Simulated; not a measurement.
# How long does PBE0 take for C3H8B?

C3H8B (SMILES [CH2]B(C)C) has 12 atoms, and is taken here as neutral and with spin multiplicity 4, which need not be its ground state. A run at the PBE0/def2-TZVPD level (220 basis functions) finished in 20 s, on 2 threads of an Arm Neoverse V2.

Neighbour distances: B–C 1.55 to 1.58 Å, C–H 1.10 to 1.11 Å. Single point, computed with an electronic-structure code. Settings: def2-TZVPD (220 functions); unrestricted. PBE0 took 20 s on 2 threads of an Arm Neoverse V2. Result: energy −143.55649 hartree.

Another geometry was used too. Neighbour distances: B–C 1.52 to 1.59 Å, C–H 1.03 to 1.15 Å. The geometry need not be a minimum. Single point, run with an electronic-structure code. Settings: pcseg-2 (232 functions); unrestricted; no search from other starts. ωB97X-V took 7.0 s on 4 threads of an Arm Neoverse V2. Result: energy −143.67449 hartree.

The PBE0/def2-TZVPD run was launched with `dft run input.yaml --threads 2 --pin off --max-ram 4350MiB --events-out events.jsonl --progress --plain --runs-dir runs`.

Each time is the wall time of a single run on a shared host, where other jobs can slow it. The program was a development build of December 2026, and later builds may differ in speed. Unless noted, its times include a search for a lower state from other starts. Results belong to these settings; their convergence is not shown here.
